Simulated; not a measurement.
Ga4Sb4H14 at 3 levels of theory: results, times and hardware

Ga4Sb4H14 has 22 atoms, and is taken here with a charge of −1 and with spin multiplicity 2. A run at the PBE0-D4/def2-TZVP level (476 basis functions) finished in 30 s, on one NVIDIA H100 GPU and 2 threads of an AMD EPYC 7R13 (Zen 3).

Neighbour distances: Ga–Sb 2.68 to 2.76 Å, Sb–H 1.72 Å, Ga–H 1.58 Å. Single points, run with an electronic-structure code. Settings: def2-TZVP (476 functions); unrestricted; no search from other starts; density fitting; core potential. Each one ran with one NVIDIA H100 GPU and 2 threads of an AMD EPYC 7R13 (Zen 3).

Method   Energy (hartree)  Wall time  Notes
PBE-D4   −8667.77043       13 s       started from an earlier run
PBE0-D4  −8667.98518       30 s
ωB97M-V  −8668.30612       56 s       started from an earlier run

No ratio to PBE-D4 is drawn for PBE0-D4 or ωB97M-V, because of different settings or a start from an earlier run. The highest filled level lies above zero in at least one run, where the extra charge is then held only by the finite basis.

The PBE0-D4 run was launched with:
    dft run in.yaml --threads 2 --pin off --events-out ev --progress --plain --max-ram 20480MiB --backend cuda --devices 0, --max-vram 18GiB

Each time is the wall time of a single run on a host shared with other jobs, which makes it rough. Other jobs may have used the GPU too. The program was a development build of December 2026, and later builds may differ in speed. The results hold for the settings shown, and need not be converged.
